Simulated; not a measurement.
# TiSn7O16 at 2 levels of theory: results, times and hardware

The system is a periodic cell of composition TiSn7O16. A run at the HSE06 level (72 atoms, 1×1×1 shifted k mesh) needed 29 s, on one NVIDIA GB300 GPU and 8 threads of an Arm Neoverse V2. Every run below took under a minute.

Cell: 72 atoms, space group Pm, edges of 9.496, 9.489 and 9.548 Å, angles of 90°, 11.95 Å³ per atom. Single point with forces, populations and analysis of states, computed with an electronic-structure code. Settings: plane waves to 420 eV with PAW; a 1×1×1 shifted k mesh; no spin polarisation; symmetry off. HSE06 took 29 s on one NVIDIA GB300 GPU and 8 threads of an Arm Neoverse V2. Result: gap 4.25 eV, largest force 0.150 eV/Å.

Starting cell: 72 atoms, space group P1, edges of 9.495, 9.495 and 9.538 Å, angles of 90°, 11.94 Å³ per atom. Relaxation of the atoms and part of the cell, computed with an electronic-structure code. Further output: populations. Settings: plane waves to 420 eV with PAW; a 1×1×1 shifted k mesh; no spin polarisation; symmetry off. PBEsol took 8.3 s on one NVIDIA GB300 GPU and 8 threads of an Arm Neoverse V2. Result: relaxed volume 11.95 Å³/atom, gap 2.40 eV.

The HSE06 run was launched with `dft run in.yaml --threads 8 --pin off --max-ram 118750MiB --runs-dir r --events-out ev --progress --plain --backend cuda --devices 0,`.

Times are wall-clock times, each measured once on a host shared with other jobs, which makes it rough. Other jobs may have used the GPU too. The times of the program are those of a development build of December 2026. Gaps are read on the k mesh, which can miss the band edges. Results belong to these settings; their convergence is not shown here.
